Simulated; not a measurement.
Timings for Al36CN36H4O: PBE, HSE06 and more

The system is a slab of composition Al36CN36H4O. A run at the HSE06-D3(BJ) level (78 atoms, 1×1×1 k mesh) needed 25 s, on 8 threads of an AMD EPYC 9R45 (Zen 5). Every run below took under a minute.

Cell: 78 atoms, edges of 9.336, 9.964 and 21.788 Å, angles of 90°. Single points, computed with an electronic-structure code. Settings: a 1×1×1 k mesh; no spin polarisation.

Method        Basis        Gap (eV)  Largest force (eV/Å)  Wall time  Hardware                                            Notes
PBE           PAW, 420 eV  1.52      2.515                 2.5 s      8 threads, AMD EPYC 9R45 (Zen 5)                    also forces
RPBE          PAW, 420 eV  1.53      2.402                 2.5 s      8 threads, AMD EPYC 9R45 (Zen 5)                    also forces
r²SCAN        PAW, 500 eV  1.88      2.910                 12 s       8 threads, AMD EPYC 9R45 (Zen 5)                    also forces
HSE06-D3(BJ)  PAW, 420 eV  2.58      –                     25 s       8 threads, AMD EPYC 9R45 (Zen 5)
HSE06-D3(BJ)  PAW, 420 eV  2.58      –                     6.9 s      1 × NVIDIA H100 + 4 threads, AMD EPYC 7R13 (Zen 3)

No ratio to PBE is drawn for r²SCAN, HSE06-D3(BJ) (CPU) or HSE06-D3(BJ) (GPU), since the runs differ in hardware or settings. The gap is 1.06 eV wider with HSE06-D3(BJ) (CPU) than with PBE. The forces show that the atoms are well away from equilibrium.

The HSE06-D3(BJ) (CPU) run was launched with:
    dft run input.yaml --threads 8 --pin off --max-ram 20480MiB --backend cpu --events-out ev --progress --plain --runs-dir out

Each time is the wall time of a single run on a shared host, where other jobs can slow it. Other jobs may have used the GPU too. The program was a development build of December 2026, and later builds may differ in speed. Gaps lie between the cell's highest filled and lowest empty level on the k mesh. The results hold for the settings shown, and need not be converged.
